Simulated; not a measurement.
# CH5BFGe: results and run times by method

CH5BFGe (SMILES C[BH][GeH][F]) has 9 atoms, and is taken here as neutral and with spin multiplicity 2. A run at the r²SCAN-D4/def2-SVP level (99 basis functions) finished in 1.6 s, on 2 threads of an Intel Xeon 6975P-C (Granite Rapids).

Neighbour distances include: Ge–F 1.81 Å, B–Ge 2.03 Å, B–C 1.56 Å, Ge–H 1.57 Å. Single points, computed with an electronic-structure code. Settings: unrestricted. Each one ran with 2 threads of an Intel Xeon 6975P-C (Granite Rapids).

| Method | Basis | Energy (hartree) | Wall time | Notes |
| --- | --- | --- | --- | --- |
| r²SCAN-D4 | def2-SVP (99 functions) | −2242.30751 | 1.6 s | no search from other starts |
| HF | STO-3G (38 functions) | −2214.43246 | 0.20 s |  |

No cost ratio is given, since the runs differ in settings.

The r²SCAN-D4/def2-SVP run was launched with `dft run input.yaml --threads 2 --pin off --max-ram 4350MiB --events-out events.jsonl --progress --plain --runs-dir runs`.

Each time is the wall time of a single run on a host shared with other jobs, which makes it rough. The program was a development build of December 2026, and later builds may differ in speed. Unless noted, its times include a search for a lower state from other starts. The results hold for the settings shown, and need not be converged.
